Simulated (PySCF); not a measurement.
# The cost of calculations on C2H5GeNO

C2H5GeNO (SMILES C[O][GeH2][C]#N) has 10 atoms, and is taken here as neutral and with spin multiplicity 1. A run at the PBE0/def2-SVP level (113 basis functions) needed 68 s in PySCF, on 1 thread of an Intel Xeon at 2.7 GHz. Every run below took under five minutes.

Neighbour distances include: Ge–O 1.77 Å, Ge–C 1.92 Å, C–O 1.41 Å, C–N 1.15 Å. Single points with forces, run with PySCF 2.14.0. Hardware for each run: 1 thread of an Intel Xeon at 2.7 GHz.

| Method | Basis | Energy (hartree) | Correlation energy (hartree) | HOMO–LUMO gap (eV) | Dipole (D) | Wall time | Notes |
| --- | --- | --- | --- | --- | --- | --- | --- |
| PBE | STO-3G (43 functions) | −2258.89927 | – | 4.94 | 4.14 | 23 s |  |
| HF | STO-3G (43 functions) | −2257.07595 | – | 18.27 | 4.26 | 3.9 s |  |
| B3LYP | 6-31G* (98 functions) | −2285.93231 | – | 7.08 | 4.67 | 59 s |  |
| M06-2X | STO-3G (43 functions) | −2259.50316 | – | 11.39 | 4.13 | 39 s |  |
| PBE0 | def2-SVP (113 functions) | −2285.25581 | – | 7.62 | 4.65 | 68 s |  |
| MP2 | STO-3G (43 functions) | −2257.35047 | −0.27452 | – | – | 8.4 s | 13 frozen orbitals |

With matching settings and hardware, M06-2X/STO-3G took about 1.7 times as long as PBE/STO-3G, and MP2/STO-3G about 0.37 times. A ratio under one can come from fewer iterations or a quieter host. No ratio to PBE/STO-3G is drawn for B3LYP/6-31G* or PBE0/def2-SVP, since the runs differ in settings.

The PBE0/def2-SVP run was launched with `OMP_NUM_THREADS=1 python calc.py`.

Each time is the wall time of a single run on a shared host, where other jobs can slow it. Results belong to these settings; their convergence is not shown here.
